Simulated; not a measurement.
# CH4FN2: results and run times by method

CH4FN2 (SMILES N[C-](N)F) has 8 atoms, and is taken here with a charge of −1 and with spin multiplicity 3, which need not be its ground state. A run at the PBE0/def2-TZVPD level (187 basis functions) took 10 s, on 2 threads of an Arm Neoverse V1. Every run below took under a minute.

Neighbour distances: C–F 1.62 Å, C–N 1.43 to 1.44 Å, N–H 1.02 to 1.06 Å. Single point, computed with an electronic-structure code. Settings: def2-TZVPD (187 functions); unrestricted. PBE0 took 10 s on 2 threads of an Arm Neoverse V1. Result: energy −249.54946 hartree.

Another geometry was used too. Neighbour distances: C–F 1.56 Å, C–N 1.46 Å, N–H 1.02 to 1.04 Å. Single point, run with an electronic-structure code. Settings: def2-SVPD (115 functions); unrestricted; no search from other starts. r²SCAN-D4 took 3.3 s on 2 threads of an Arm Neoverse V1. Result: energy −249.39905 hartree.

The PBE0/def2-TZVPD run was launched with `dft run input.yaml --threads 2 --pin off --max-ram 4350MiB --events-out events.jsonl --progress --plain --runs-dir runs`.

Each time is the wall time of a single run on a shared host, where other jobs can slow it. The program was a development build of December 2026, and later builds may differ in speed. Unless noted, its times include a search for a lower state from other starts. The results hold for the settings shown, and need not be converged.
